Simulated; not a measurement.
# What LDA and CCSD(T) cost for C6H16F2N2Zr

C6H16F2N2Zr has 27 atoms, and is taken here as neutral and with spin multiplicity 1. A run at the CCSD(T)/def2-TZVPP level (590 basis functions) finished in 92 s, on one NVIDIA H100 GPU and 11 threads of an AMD EPYC 7R13 (Zen 3). Every run below took under five minutes.

Neighbour distances include: Zr–F 1.92 to 1.93 Å, Zr–N 2.02 to 2.03 Å, Zr–C 2.91 Å, C–N 1.44 to 1.46 Å. Single points, run with an electronic-structure code. Settings: core potential. Hardware for each run: one NVIDIA H100 GPU and 11 threads of an AMD EPYC 7R13 (Zen 3).

| Method | Basis | Energy (hartree) | Correlation energy (hartree) | HOMO–LUMO gap (eV) | Dipole (D) | Wall time | Notes |
| --- | --- | --- | --- | --- | --- | --- | --- |
| LDA | def2-TZVPP (590 functions) | −590.47990 | – | 3.85 | – | 2.2 s |  |
| revPBE-D4 | def2-TZVPP (590 functions) | −594.92540 | – | 4.02 | – | 2.1 s |  |
| B97M-V | def2-TZVPP (590 functions) | −594.92961 | – | 4.48 | – | 3.1 s |  |
| r²SCAN-D4 | def2-TZVPP (590 functions) | −594.74066 | – | 4.41 | 3.01 | 2.7 s | also forces |
| BHLYP-D4 | def2-TZVPP (590 functions) | −594.63674 | – | 8.19 | – | 2.1 s |  |
| HSE06-D4 | def2-TZVPP (590 functions) | −594.35918 | – | 5.37 | – | 2.3 s |  |
| PBE0-D4 | def2-TZVPP (590 functions) | −594.39072 | – | 6.15 | – | 2.1 s |  |
| PBE-QIDH | def2-TZVPP (590 functions) | −594.24783 | – | – | – | 3.3 s | 10 frozen orbitals |
| MP2 | def2-QZVPP (1131 functions) | −593.86688 | −2.54278 | – | – | 6.0 s | 10 frozen orbitals |
| RPA@PBE | def2-TZVPP (590 functions) | −594.87436 | −3.72483 | – | – | 3.9 s | 10 frozen orbitals |
| CCSD(T) | def2-TZVPP (590 functions) | −593.80357 | −2.50921 | – | – | 92 s | 10 frozen orbitals |

No ratio to LDA/def2-TZVPP is drawn for the higher levels, because of different settings or a GPU on a shared host.

The CCSD(T)/def2-TZVPP run was launched with `dft run in.yaml --threads 11 --pin off --events-out ev --progress --plain --max-ram 110592MiB --backend cuda --devices 0, --max-vram 75GiB`.

Times are wall-clock times, each measured once on a host shared with other jobs, which makes it rough. The times of the program are those of a development build of December 2026. Unless noted, its times include a search for a lower state from other starts. Results belong to these settings; their convergence is not shown here.
